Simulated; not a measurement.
# K8F8: results and run times by method

K8F8 has 16 atoms, and is taken here as neutral and with spin multiplicity 1. A run at the RPA@PBE/def2-SVP level (304 basis functions) needed 45 s, on 4 threads of an Arm Neoverse V1, building on an earlier run.

Neighbour distances: K–K 3.60 to 4.92 Å, K–F 2.44 to 2.66 Å. Single points, computed with an electronic-structure code. Settings: no search from other starts. Each run used 4 threads of an Arm Neoverse V1.

| Method | Basis | Energy (hartree) | Correlation energy (hartree) | HOMO–LUMO gap (eV) | Dipole (D) | Wall time | Notes |
| --- | --- | --- | --- | --- | --- | --- | --- |
| PBE-D4 | def2-SVP (304 functions) | −5595.28797 | – | 4.15 | 0.43 | 23 s | started from an earlier run; also forces |
| r²SCAN-D4 | def2-SVP (304 functions) | −5597.19510 | – | 4.92 | 0.44 | 48 s | started from an earlier run; also forces |
| HF | 6-31G (288 functions) | −5589.26474 | – | 12.23 | – | 20 s |  |
| B3LYP-D4 | 6-31G (288 functions) | −5598.83243 | – | 5.94 | – | 45 s |  |
| PBE0-D4 | def2-SVP (304 functions) | −5595.66963 | – | 6.49 | – | 33 s | started from an earlier run |
| MP2 | def2-SVP (304 functions) | −5590.36578 | −2.02489 | – | – | 33 s | 48 frozen orbitals; started from an earlier run |
| RPA@PBE | def2-SVP (304 functions) | −5591.16212 | −2.94892 | – | – | 45 s | 48 frozen orbitals; started from an earlier run |

On like hardware and at like settings, B3LYP-D4/6-31G took about 2.3 times as long as HF/6-31G. No ratio to HF/6-31G is drawn for PBE0-D4/def2-SVP, MP2/def2-SVP or RPA@PBE/def2-SVP, since the runs differ in settings.

The RPA@PBE/def2-SVP run was launched with `dft run in.yaml --threads 4 --pin off --events-out ev --progress --plain --max-ram 6963MiB`.

Times are wall-clock times, each measured once on a host shared with other jobs, which makes it rough. The program was a development build of December 2026, and later builds may differ in speed. Results belong to these settings; their convergence is not shown here.
